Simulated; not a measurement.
# The cost of calculations on GeN2H5SCl

GeN2H5SCl (SMILES [NH2][Ge]([NH2])([SH])[Cl]) has 10 atoms, and is taken here as neutral and with spin multiplicity 1. A run at the CCSD(T)/def2-TZVPP level (264 basis functions) needed 4.0 min, on 4 threads of an Arm Neoverse V2. Every run below took under five minutes.

Neighbour distances include: Ge–Cl 2.17 Å, Ge–S 2.22 Å, Ge–N 1.81 to 1.82 Å, S–H 1.34 Å. Single points, computed with an electronic-structure code. Each run used 4 threads of an Arm Neoverse V2.

| Method | Basis | Energy (hartree) | Correlation energy (hartree) | HOMO–LUMO gap (eV) | Dipole (D) | Wall time | Notes |
| --- | --- | --- | --- | --- | --- | --- | --- |
| LDA | def2-TZVPP (264 functions) | −3041.17738 | – | 4.73 | – | 1.2 s |  |
| BLYP-D4 | def2-TZVPP (264 functions) | −3048.13258 | – | 4.75 | – | 2.0 s |  |
| B97M-V | def2-TZVPP (264 functions) | −3047.47859 | – | 5.59 | – | 9.5 s |  |
| r²SCAN-D4 | def2-TZVPP (264 functions) | −3047.98351 | – | 5.42 | 1.12 | 5.0 s | also forces |
| BHLYP-D4 | def2-TZVPP (264 functions) | −3048.02986 | – | 9.31 | – | 3.8 s |  |
| HSE06-D4 | def2-TZVPP (264 functions) | −3047.41571 | – | 6.37 | – | 3.9 s |  |
| PBE0-D4 | def2-TZVPP (264 functions) | −3047.43618 | – | 7.15 | – | 3.5 s |  |
| B2PLYP | def2-TZVPP (264 functions) | −3047.39506 | – | – | – | 6.0 s | 21 frozen orbitals |
| MP2 | def2-QZVPP (493 functions) | −3045.85595 | −1.37798 | – | – | 22 s | 21 frozen orbitals |
| RPA@PBE | def2-TZVPP (264 functions) | −3045.99809 | −1.66615 | – | – | 5.5 s | 21 frozen orbitals |
| CCSD(T) | def2-TZVPP (264 functions) | −3045.54151 | −1.13467 | – | – | 4.0 min | 21 frozen orbitals |

On like hardware and at like settings, B2PLYP/def2-TZVPP took about 4.8 times as long as LDA/def2-TZVPP, RPA@PBE/def2-TZVPP about 4.4 times and CCSD(T)/def2-TZVPP about 190 times. No ratio to LDA/def2-TZVPP is drawn for r²SCAN-D4/def2-TZVPP or MP2/def2-QZVPP, since the runs differ in settings.

The CCSD(T)/def2-TZVPP run was launched with `dft run in.yaml --threads 4 --pin off --events-out ev --progress --plain --max-ram 10444MiB`.

Times are wall-clock times, each measured once on a shared host, where other jobs can slow it. The times of the program are those of a development build of December 2026. Unless noted, its times include a search for a lower state from other starts. Results belong to these settings; their convergence is not shown here.
